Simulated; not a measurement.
# How long does MP2 take for CuSe4?

CuSe4 has 5 atoms, and is taken here as neutral and with spin multiplicity 4, which need not be its ground state. A run at the MP2/def2-TZVP level (237 basis functions) needed 26 s, on 4 threads of an Arm Neoverse V2, building on an earlier run. Every run below took under a minute.

Neighbour distances: Se–Se 2.31 Å, Cu–Se 2.40 Å. Single points, computed with an electronic-structure code. Settings: def2-TZVP (237 functions); unrestricted; no search from other starts; started from an earlier run. Each run used 4 threads of an Arm Neoverse V2.

| Method | Energy (hartree) | Correlation energy (hartree) | Wall time | Notes |
| --- | --- | --- | --- | --- |
| BLYP-D4 | −11247.13628 | – | 8.0 s |  |
| PBE-D4 | −11245.20496 | – | 7.0 s |  |
| B97M-V | −11244.75975 | – | 30 s |  |
| r²SCAN-D4 | −11246.81605 | – | 17 s |  |
| PBE0-D4 | −11245.48396 | – | 16 s |  |
| MP2 | −11239.82171 | −1.41018 | 26 s | 45 frozen orbitals |

No ratio to PBE-D4 is drawn for the higher levels, because of a start from an earlier run.

The MP2 run was launched with `dft run in.yaml --threads 4 --pin off --events-out ev --progress --plain --max-ram 4787MiB`.

Each time is the wall time of a single run on a host shared with other jobs, which makes it rough. The program was a development build of December 2026, and later builds may differ in speed. Results belong to these settings; their convergence is not shown here.
